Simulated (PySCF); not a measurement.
# C5H7BClNSi: results and run times by method

C5H7BClNSi (SMILES Cc1bnc(Cl)c([SiH3])c1) has 16 atoms, and is taken here as neutral and with spin multiplicity 1. A run at the PBE0/def2-SVP level (169 basis functions) finished in 11 s in PySCF, on 1 thread of an Intel Xeon 6975P-C (Granite Rapids).

Neighbour distances include: C–Cl 1.72 Å, Si–C 1.88 Å, C–N 1.31 Å, C–C 1.39 to 1.50 Å. Single point, run with PySCF 2.14.0 (with in-house routines). Settings: def2-SVP (169 functions); density fitting; continuum solvent, tetrahydrofuran. PBE0 took 11 s on 1 thread of an Intel Xeon 6975P-C (Granite Rapids). Result: energy −1022.97664 hartree, HOMO–LUMO gap 4.71 eV, dipole 4.07 D.

The geometry is the same as above. NMR calculation, computed with PySCF 2.14.0 (with in-house routines). Settings: pcSseg-1 (202 functions); density fitting; continuum solvent, tetrahydrofuran. KT3 took 25 s on 1 thread of an Intel Xeon 6975P-C (Granite Rapids). Result: mean C shielding 74.8 ppm, mean H shielding 27.68 ppm, HOMO–LUMO gap 2.75 eV.

Each time is the wall time of a single run on a shared host, where other jobs can slow it. Results belong to these settings; their convergence is not shown here.
